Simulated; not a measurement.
# What HF and r²SCAN cost for CHCl2Si2

CHCl2Si2 (SMILES [CH]=[Si](Cl)[Si]Cl) has 6 atoms, and is taken here as neutral and with spin multiplicity 2. A run at the r²SCAN-D4/def2-SVP level (91 basis functions) took 5.7 s, on 2 threads of an Arm Neoverse V2. Every run below took under ten seconds.

Neighbour distances: Si–Cl 2.06 to 2.08 Å, Si–Si 2.28 Å, Si–C 1.73 Å, C–H 1.08 Å. Single points, computed with an electronic-structure code. Settings: unrestricted. Hardware for each run: 2 threads of an Arm Neoverse V2.

| Method | Basis | Energy (hartree) | Wall time | Notes |
| --- | --- | --- | --- | --- |
| r²SCAN-D4 | def2-SVP (91 functions) | −1537.38794 | 5.7 s | no search from other starts |
| HF | STO-3G (42 functions) | −1518.30943 | 1.9 s |  |

No cost ratio is given, since the runs differ in settings. ⟨S²⟩ of the unrestricted determinant reaches 1.51, against 0.75 for a pure spin state.

The r²SCAN-D4/def2-SVP run was launched with `dft run input.yaml --threads 2 --pin off --max-ram 4350MiB --events-out events.jsonl --progress --plain --runs-dir runs`.

Each time is the wall time of a single run on a host shared with other jobs, which makes it rough. The times of the program are those of a development build of December 2026. Unless noted, its times include a search for a lower state from other starts. Results belong to these settings; their convergence is not shown here.
